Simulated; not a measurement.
# Timings for GaSi2NH8O2: r²SCAN, CCSD(T) and more

GaSi2NH8O2 has 14 atoms, and is taken here as neutral and with spin multiplicity 1. A run at the CCSD(T)/def2-SVP level (150 basis functions) took 65 s, on 2 threads of an Arm Neoverse V1.

Neighbour distances include: Ga–O 2.18 Å, Ga–N 1.89 Å, Si–O 1.64 to 1.72 Å, Si–N 1.71 Å. Single points, run with an electronic-structure code. Hardware for each run: 2 threads of an Arm Neoverse V1.
- PBE0 (def2-SVPD, 216 functions; also forces): 14 s; energy −2712.73057 hartree, HOMO–LUMO gap 6.89 eV, dipole 2.07 D
- MP2 (def2-TZVPP, 337 functions; 22 frozen orbitals): 20 s; energy −2711.44020 hartree, correlation energy −1.17089 hartree
- CCSD(T) (def2-SVP, 150 functions; 22 frozen orbitals): 65 s; energy −2710.56780 hartree, correlation energy −1.02421 hartree

No ratio to PBE0/def2-SVPD is drawn for MP2/def2-TZVPP or CCSD(T)/def2-SVP, since the runs differ in settings.

Another geometry was used too. Neighbour distances include: Ga–O 2.09 Å, Ga–N 1.88 Å, Si–O 1.58 to 1.69 Å, Si–N 1.71 Å. Single point, computed with an electronic-structure code. Settings: def2-SVP (150 functions); no search from other starts. r²SCAN-D4 took 4.8 s on 2 threads of an Arm Neoverse V1. Result: energy −2713.25873 hartree, HOMO–LUMO gap 4.93 eV.

The CCSD(T)/def2-SVP run was launched with `dft run input.yaml --threads 2 --pin off --max-ram 6090MiB --events-out events.jsonl --progress --plain --runs-dir runs`.

Each time is the wall time of a single run on a host shared with other jobs, which makes it rough. The program was a development build of December 2026, and later builds may differ in speed. Unless noted, its times include a search for a lower state from other starts. The results hold for the settings shown, and need not be converged.
